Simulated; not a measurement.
VBr4: results and run times by method

VBr4 has 5 atoms, and is taken here with a charge of −1 and with spin multiplicity 1. A run at the MP2/def2-TZVPD level (276 basis functions) needed 31 s, on 4 threads of an Intel Xeon 6975P-C (Granite Rapids), building on an earlier run.

Neighbour distances: V–Br 2.38 Å. Single points, run with an electronic-structure code. Settings: no search from other starts. Hardware for each run: 4 threads of an Intel Xeon 6975P-C (Granite Rapids).

Method        Basis                       Energy (hartree)  Correlation energy (hartree)  HOMO–LUMO gap (eV)  Wall time  Notes
PBE-D4        def2-TZVPD (276 functions)  −11239.17372      –                             –                   2.5 s      started from an earlier run
r²SCAN-D4     def2-TZVPD (276 functions)  −11240.84896      –                             –                   6.5 s      started from an earlier run
HF            6-31G (135 functions)       −11231.28045      –                             11.96               5.5 s
B3LYP-D4      6-31G (135 functions)       −11239.49856      –                             1.72                5.5 s
CAM-B3LYP-D4  def2-TZVPD (276 functions)  −11241.47133      –                             5.06                23 s       started from an earlier run
PBE0-D4       def2-TZVPD (276 functions)  −11239.52950      –                             2.36                20 s       started from an earlier run
B2PLYP        def2-TZVPD (276 functions)  −11239.20790      –                             –                   17 s       41 frozen orbitals; started from an earlier run
MP2           def2-TZVPD (276 functions)  −11234.31651      −1.48872                      –                   31 s       41 frozen orbitals; started from an earlier run

With matching settings and hardware, B3LYP-D4/6-31G took about as long as HF/6-31G. No ratio to HF/6-31G is drawn for the other higher levels, since the runs differ in settings. The highest filled level lies above zero in at least one run, where the extra charge is then held only by the finite basis.

The MP2/def2-TZVPD run was launched with:
    dft run in.yaml --threads 4 --pin off --events-out ev --progress --plain --max-ram 8704MiB

Times are wall-clock times, each measured once on a shared host, where other jobs can slow it. The program was a development build of December 2026, and later builds may differ in speed. Results belong to these settings; their convergence is not shown here.
